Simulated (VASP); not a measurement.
Timings for TiNi19: PBE and r²SCAN

The system is a slab of composition TiNi19. A run at the r²SCAN+rVV10 level (20 atoms, 8×8×1 k mesh) finished in 5.5 h in VASP, with 1 MPI rank on an Intel Xeon.

Cell: 20 atoms, edges of 4.976, 4.976 and 20.126 Å, angles of 90°, 90° and 120°. Single point with forces, stress and populations, run with VASP 6.6.1. Settings: plane waves to 520 eV with PAW (Ni, Ti_sv); a 12×12×1 k mesh; spin-polarised. PBE took 1.8 h with 1 MPI rank on an AMD EPYC (Zen 5). Result: no gap, largest force 0.020 eV/Å, net moment 10.09 μB.

Another structure of this composition: 20 atoms, edges of 4.905, 4.905 and 20.009 Å, angles of 90°, 90° and 120°. Single point with forces, stress and populations, run with VASP 6.6.1. Settings: plane waves to 580 eV with PAW (Ni, Ti_sv); an 8×8×1 k mesh; spin-polarised. r²SCAN+rVV10 took 5.5 h with 1 MPI rank on an Intel Xeon. Result: no gap, largest force 0.034 eV/Å, net moment 12.89 μB.

The time of r²SCAN+rVV10 includes a first step with PBE, which took 2.1 h.

Each step of the r²SCAN+rVV10 run was launched with:
    mpirun -np 1 vasp_std > vasp.out

Each time is the wall time of a single run on a shared host, where other jobs can slow it. The results hold for the settings shown, and need not be converged.
